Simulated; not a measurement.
# What LDA and CCSD(T) cost for C6H14O2Sn

C6H14O2Sn (SMILES CC(C)[O][Sn][O]C(C)C) has 23 atoms, and is taken here as neutral and with spin multiplicity 1. A run at the CCSD(T)/def2-TZVPP level (494 basis functions) finished in 74 s, on one NVIDIA H100 GPU and 4 threads of an AMD EPYC 7R13 (Zen 3). Every run below took under five minutes.

Neighbour distances: Sn–O 1.96 to 1.99 Å, C–O 1.41 to 1.42 Å, C–C 1.52 Å, C–H 1.09 to 1.11 Å. Single points, run with an electronic-structure code. Settings: core potential. Each run used one NVIDIA H100 GPU and 4 threads of an AMD EPYC 7R13 (Zen 3).

| Method | Basis | Energy (hartree) | Correlation energy (hartree) | HOMO–LUMO gap (eV) | Dipole (D) | Wall time | Notes |
| --- | --- | --- | --- | --- | --- | --- | --- |
| LDA | def2-TZVPP (494 functions) | −598.38172 | – | 3.40 | – | 3.1 s |  |
| revPBE-D4 | def2-TZVPP (494 functions) | −602.01099 | – | 3.45 | – | 3.5 s |  |
| B97M-V | def2-TZVPP (494 functions) | −601.99520 | – | 3.70 | – | 3.5 s |  |
| r²SCAN-D4 | def2-TZVPP (494 functions) | −601.89539 | – | 3.77 | 1.63 | 3.4 s | also forces |
| HSE06-D4 | def2-TZVPP (494 functions) | −601.57132 | – | 4.53 | – | 3.7 s |  |
| PBE0-D4 | def2-TZVPP (494 functions) | −601.59577 | – | 5.29 | – | 4.3 s |  |
| ωB97X-V | def2-TZVPP (494 functions) | −601.89619 | – | 9.37 | – | 5.0 s |  |
| B2PLYP | def2-TZVPP (494 functions) | −601.49948 | – | – | – | 4.6 s | 12 frozen orbitals |
| MP2 | def2-QZVPP (958 functions) | −600.81885 | −2.15930 | – | – | 8.1 s | 12 frozen orbitals |
| RPA@PBE | def2-TZVPP (494 functions) | −601.44839 | −2.92198 | – | – | 4.0 s | 12 frozen orbitals |
| CCSD(T) | def2-TZVPP (494 functions) | −600.60902 | −1.97021 | – | – | 74 s | 12 frozen orbitals |

No ratio to LDA/def2-TZVPP is drawn for the higher levels, because of different settings or a GPU on a shared host.

The CCSD(T)/def2-TZVPP run was launched with `dft run in.yaml --threads 4 --pin off --events-out ev --progress --plain --max-ram 46080MiB --backend cuda --devices 0, --max-vram 37GiB`.

Times are wall-clock times, each measured once on a host shared with other jobs, which makes it rough. Other jobs may have used the GPU too. The program was a development build of December 2026, and later builds may differ in speed. Unless noted, its times include a search for a lower state from other starts. Results belong to these settings; their convergence is not shown here.
